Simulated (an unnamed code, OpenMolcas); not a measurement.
How long does CCSD(T) take for P2H2?

P2H2 has 4 atoms, and is taken here as neutral and with spin multiplicity 3, which need not be its ground state. A run at the CCSD(T)/def2-QZVPP level (200 basis functions) needed 28 s in the unnamed code, on 4 threads of an Arm Neoverse V2.

Neighbour distances: P–P 2.16 Å, P–H 1.43 Å. Single points, run with the unnamed code. Settings: unrestricted.

Method    Basis                       Energy (hartree)  Correlation energy (hartree)  Dipole (D)  Wall time  Hardware                                            Notes
PBE       cc-pVDZ (46 functions)      −683.51546        –                             –           1.2 s      1 thread, Arm Neoverse V1
B97M-V    cc-pVDZ (46 functions)      −683.66268        –                             –           6.0 s      1 thread, Arm Neoverse V1
r²SCAN    cc-pVDZ (46 functions)      −683.78481        –                             0.97        3.5 s      1 thread, Arm Neoverse V1                           also forces
HF        cc-pVDZ (46 functions)      −682.60034        –                             –           0.42 s     1 thread, Arm Neoverse V1
B3LYP     cc-pVDZ (46 functions)      −683.87254        –                             –           1.7 s      1 thread, Arm Neoverse V1
HSE06     cc-pVDZ (46 functions)      −683.56333        –                             –           2.0 s      1 thread, Arm Neoverse V1
PBE0      cc-pVDZ (46 functions)      −683.57724        –                             0.94        2.2 s      1 thread, Arm Neoverse V1                           also forces
B2PLYP    cc-pVDZ (46 functions)      −683.56484        –                             –           1.9 s      1 thread, Arm Neoverse V1                           10 frozen orbitals
MP2       def2-SVP (46 functions)     −682.57580        −0.19462                      –           0.66 s     1 thread, Arm Neoverse V1                           10 frozen orbitals; also forces
RPA@PBE   cc-pVDZ (46 functions)      −682.96632        −0.39005                      –           1.4 s      1 thread, Arm Neoverse V1                           10 frozen orbitals
CCSD(T)   cc-pVDZ (46 functions)      −682.84668        −0.24634                      –           4.4 s      1 thread, Arm Neoverse V1                           10 frozen orbitals; also forces
CCSD(T)   cc-pVTZ (96 functions)      −682.93989        −0.31135                      –           4.8 s      1 × NVIDIA H100 + 2 threads, AMD EPYC 7R13 (Zen 3)  10 frozen orbitals; also forces
CCSD(T)   def2-QZVPP (200 functions)  −682.97050        −0.33157                      –           28 s       4 threads, Arm Neoverse V2                          10 frozen orbitals
CCSDT(Q)  cc-pVDZ (46 functions)      −682.84847        −0.24813                      –           21 s       1 thread, Arm Neoverse V1                           10 frozen orbitals

No ratio to PBE/cc-pVDZ is drawn for the higher levels, because of different hardware or settings or searches for a lower state. CCSDT(Q)/cc-pVDZ lies 1.79 millihartree below CCSD(T)/cc-pVDZ.

Another geometry was used too. Neighbour distances: P–P 2.02 Å, P–H 1.40 Å. Single points, computed with the unnamed code. Settings: STO-3G (20 functions); unrestricted. Hardware for each run: 1 thread of an Arm Neoverse V2.

Method   Energy (hartree)  Wall time  Notes
PBE      −675.68769        1.9 s
full CI  −674.96541        0.36 s     10 frozen orbitals

No ratio is drawn from the two times, because of searches for a lower state.

The geometry is the same as just above. Single points, run with OpenMolcas 26.06. Settings: STO-3G (20 functions). Each one ran with 1 thread of an Arm Neoverse V2.

Method   Energy (hartree)  Notes
PBE      −675.68769        unrestricted
r²SCAN   −676.00144        unrestricted
HF       −674.90299        unrestricted
B3LYP    −676.04373        unrestricted
CCSD(T)  −674.96532        10 frozen orbitals; restricted open-shell

The CCSD(T)/def2-QZVPP run was launched with:
    dft run in.yaml --threads 4 --pin off --events-out ev --progress --plain --max-ram 9574MiB

Each time is the wall time of a single run on a shared host, where other jobs can slow it. Other jobs may have used the GPU too. The unnamed code was a development build of December 2026, and later builds may differ in speed. Unless noted, its times include a search for a lower state from other starts. Results belong to these settings; their convergence is not shown here.
